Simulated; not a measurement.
# CH3BrGeZn: results and run times by method

CH3BrGeZn has 7 atoms, and is taken here as neutral and with spin multiplicity 1. A run at the r²SCAN-D4/def2-SVP level (124 basis functions) took 1.9 s, on 2 threads of an Intel Xeon at 2.7 GHz.

Neighbour distances: Zn–Br 2.30 Å, Ge–C 1.79 Å, Zn–C 1.98 Å, C–H 1.08 Å. No bond of normal length joins CHBrGeZn, H and H, which come within 0.81 Å. Single points, run with an electronic-structure code. Hardware for each run: 2 threads of an Intel Xeon at 2.7 GHz.

| Method | Basis | Energy (hartree) | Wall time | Notes |
| --- | --- | --- | --- | --- |
| r²SCAN-D4 | def2-SVP (124 functions) | −6469.52725 | 1.9 s | no search from other starts |
| HF | STO-3G (62 functions) | −6392.69549 | 5.7 s |  |

No ratio is drawn from the two times, since the runs differ in settings.

The r²SCAN-D4/def2-SVP run was launched with `dft run input.yaml --threads 2 --pin off --max-ram 4350MiB --events-out events.jsonl --progress --plain --runs-dir runs`.

Each time is the wall time of a single run on a host shared with other jobs, which makes it rough. The program was a development build of December 2026, and later builds may differ in speed. Unless noted, its times include a search for a lower state from other starts. The results hold for the settings shown, and need not be converged.
